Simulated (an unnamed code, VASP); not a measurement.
# The cost of calculations on Pb2O

The system is a crystal of composition Pb2O. A relaxation of cell and atoms at the r²SCAN level (3 atoms, 12×12×4 k mesh) needed 2.2 min in the unnamed code, on 1 thread of an Intel Xeon Platinum 8488C (Sapphire Rapids).

Starting cell: 3 atoms, space group P-3m1, edges of 2.824, 2.824 and 4.650 Å, angles of 90°, 90° and 120°, 10.70 Å³ per atom. Relaxation of cell and atoms, run with the unnamed code. Settings: plane waves to 500 eV with PAW; a 12×12×4 k mesh; no spin polarisation. r²SCAN took 2.2 min on 1 thread of an Intel Xeon Platinum 8488C (Sapphire Rapids). Result: relaxed volume 22.05 Å³/atom, no gap.

Starting cell: 3 atoms, space group P-3m1, edges of 3.471, 3.471 and 6.620 Å, angles of 90°, 90° and 120°, 23.02 Å³ per atom. Relaxation of cell and atoms, run with VASP 6.6.1. Settings: plane waves to 600 eV with PAW (O, Pb_d); a 12×12×6 k mesh; no spin polarisation; PBE with 1 MPI rank on an AMD EPYC 9R14 (Zen 4). Result: relaxed volume 22.81 Å³/atom, no gap.

The r²SCAN run was launched with `dft run input.yaml --threads 1 --pin off --max-ram 2560MiB --backend cpu --events-out ev --progress --plain --runs-dir out`.

Each time is the wall time of a single run on a shared host, where other jobs can slow it. The times of the unnamed code are those of a development build of December 2026. Results belong to these settings; their convergence is not shown here.
